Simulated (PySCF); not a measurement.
What PBE and PBE0 cost for C8H12GaN

C8H12GaN (SMILES c1cc[n]([Ga]2[CH2]CC[CH2]2)c1) has 22 atoms, and is taken here as neutral and with spin multiplicity 1. An NMR calculation at the PBE0/pcSseg-1 level (254 basis functions) finished in 52 s in PySCF, on 1 thread of an Arm Neoverse V2. Every run below took under five minutes.

Neighbour distances include: Ga–N 1.86 Å, Ga–C 1.97 Å, C–N 1.38 Å, C–C 1.37 to 1.54 Å. NMR calculations, run with PySCF 2.14.0 (with in-house routines). Settings: pcSseg-1 (254 functions); density fitting. Hardware for each run: 1 thread of an Arm Neoverse V2.

Method  Mean C shielding (ppm)  Mean H shielding (ppm)  HOMO–LUMO gap (eV)  Wall time  Notes
PBE     109.4                   28.14                   3.32                66 s
PBE0    113.5                   28.25                   5.13                52 s       also field gradients

No cost ratio is given, since the runs differ in settings.

Each time is the wall time of a single run on a host shared with other jobs, which makes it rough. The results hold for the settings shown, and need not be converged.
